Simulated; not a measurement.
# Pb2H8O6 at 3 levels of theory: results, times and hardware

Pb2H8O6 has 16 atoms, and is taken here with a charge of +1 and with spin multiplicity 2. A run at the PBE0-D4/def2-TZVP level (334 basis functions) finished in 57 s, on 4 threads of an Arm Neoverse V1. Every run below took under a minute.

Neighbour distances: Pb–O 2.20 to 2.47 Å, O–H 0.97 to 1.08 Å. No bond of normal length joins Pb2H6O5 and H2O, which come within 1.54 Å. Single points, run with an electronic-structure code. Settings: def2-TZVP (334 functions); unrestricted; no search from other starts; core potential. Each one ran with 4 threads of an Arm Neoverse V1.

| Method | Energy (hartree) | Wall time | Notes |
| --- | --- | --- | --- |
| PBE-D4 | −841.60640 | 15 s | started from an earlier run |
| revPBE-D4 | −842.04863 | 15 s | started from an earlier run |
| PBE0-D4 | −841.49366 | 57 s |  |

No ratio to PBE-D4 is drawn for PBE0-D4, since the runs differ in settings.

The PBE0-D4 run was launched with `dft run in.yaml --threads 4 --pin off --events-out ev --progress --plain --max-ram 4787MiB`.

Each time is the wall time of a single run on a host shared with other jobs, which makes it rough. The program was a development build of December 2026, and later builds may differ in speed. Results belong to these settings; their convergence is not shown here.
